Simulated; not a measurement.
# In2Ga14As16 at 2 levels of theory: results, times and hardware

The system is an interface cell of composition In2Ga14As16. A run at the HSE06 level (32 atoms, 4×4×1 k mesh) finished in 1.8 min, on one NVIDIA H100 GPU and 11 threads of an AMD EPYC 7R13 (Zen 3).

Cell: 32 atoms, edges of 4.002, 4.002 and 46.080 Å, angles of 90°. Single point with forces, populations and analysis of states, computed with an electronic-structure code. Settings: plane waves to 420 eV with PAW; a 4×4×1 k mesh; no spin polarisation. HSE06 took 1.8 min on one NVIDIA H100 GPU and 11 threads of an AMD EPYC 7R13 (Zen 3). Result: gap 1.17 eV, largest force 0.019 eV/Å.

Another structure of this composition, at the start: 32 atoms, edges of 4.002, 4.002 and 46.028 Å, angles of 90°. Relaxation of the atoms and part of the cell, computed with an electronic-structure code. Further output: populations and fields on a grid. Settings: plane waves to 420 eV with PAW; a 6×6×1 k mesh; no spin polarisation. PBEsol took 51 s on one NVIDIA H100 GPU and 11 threads of an AMD EPYC 7R13 (Zen 3). Result: gap 0.22 eV.

The HSE06 run was launched with `dft run in.yaml --threads 11 --pin off --max-ram 161500MiB --runs-dir r --events-out ev --progress --plain --backend cuda --devices 0, --max-vram 75GiB`.

Each time is the wall time of a single run on a shared host, where other jobs can slow it. Other jobs may have used the GPU too. The program was a development build of December 2026, and later builds may differ in speed. Gaps lie between the cell's highest filled and lowest empty level on the k mesh. Results belong to these settings; their convergence is not shown here.
